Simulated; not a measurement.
CHFNO2 at 8 levels of theory: results, times and hardware

CHFNO2 (SMILES C#[O+].O=NF) has 6 atoms, and is taken here with a charge of +1 and with spin multiplicity 1. A run at the RPA@PBE/def2-TZVP level (161 basis functions) took 47 s, on 1 thread of an Intel Xeon at 2.5 GHz (Skylake/Cascade Lake). Every run below took under a minute.

Neighbour distances: N–F 1.49 Å, N–O 1.14 Å, C–O 1.09 Å, C–H 1.10 Å. No bond of normal length joins NOF and CHO, which come within 2.45 Å. Single points, computed with an electronic-structure code. Settings: def2-TZVP (161 functions). Each run used 1 thread of an Intel Xeon at 2.5 GHz (Skylake/Cascade Lake).

Method             Energy (hartree)  Correlation energy (hartree)  Wall time  Notes
SVWN5              −340.93384        –                             7.5 s
revPBE-D3(BJ)-ATM  −343.33143        –                             9.0 s
B97M-V             −343.31314        –                             26 s
HF                 −341.72123        –                             6.9 s
B3LYP              −343.40116        –                             9.1 s
r²SCAN50-D4        −343.10305        –                             17 s
ωB97X              −343.31488        –                             26 s
RPA@PBE            −343.23814        −1.59900                      47 s       5 frozen orbitals

No ratio to SVWN5 is drawn for the higher levels, because of searches for a lower state. A busy host probably lengthened several of these runs.

The RPA@PBE run was launched with:
    dft run job.yaml --threads 1 --pin off --max-ram 2610MiB --events-out events.jsonl --progress --plain --runs-dir runs

Each time is the wall time of a single run on a host shared with other jobs, which makes it rough. The program was a development build of December 2026, and later builds may differ in speed. Unless noted, its times include a search for a lower state from other starts. Results belong to these settings; their convergence is not shown here.
